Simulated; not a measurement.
# How long does r²SCAN take for C4H3BClF?

C4H3BClF (SMILES FC1=CBC=C1Cl) has 10 atoms, and is taken here as neutral and with spin multiplicity 1. A run at the r²SCAN-D4/def2-SVP level (117 basis functions) took 1.1 s, on 2 threads of an Intel Xeon 6975P-C (Granite Rapids). Every run below took under ten seconds.

Neighbour distances include: C–Cl 1.70 Å, C–F 1.33 Å, C–C 1.33 to 1.50 Å, B–C 1.57 Å. Single points, computed with an electronic-structure code. Each run used 2 threads of an Intel Xeon 6975P-C (Granite Rapids).
- r²SCAN-D4 (def2-SVP, 117 functions; no search from other starts): 1.1 s; energy −738.52756 hartree, HOMO–LUMO gap 2.02 eV
- HF (STO-3G, 42 functions): 0.16 s; energy −728.28650 hartree

No ratio is drawn from the two times, since the runs differ in settings.

The r²SCAN-D4/def2-SVP run was launched with `dft run input.yaml --threads 2 --pin off --max-ram 5220MiB --events-out events.jsonl --progress --plain --runs-dir runs`.

Times are wall-clock times, each measured once on a host shared with other jobs, which makes it rough. The program was a development build of December 2026, and later builds may differ in speed. Unless noted, its times include a search for a lower state from other starts. Results belong to these settings; their convergence is not shown here.
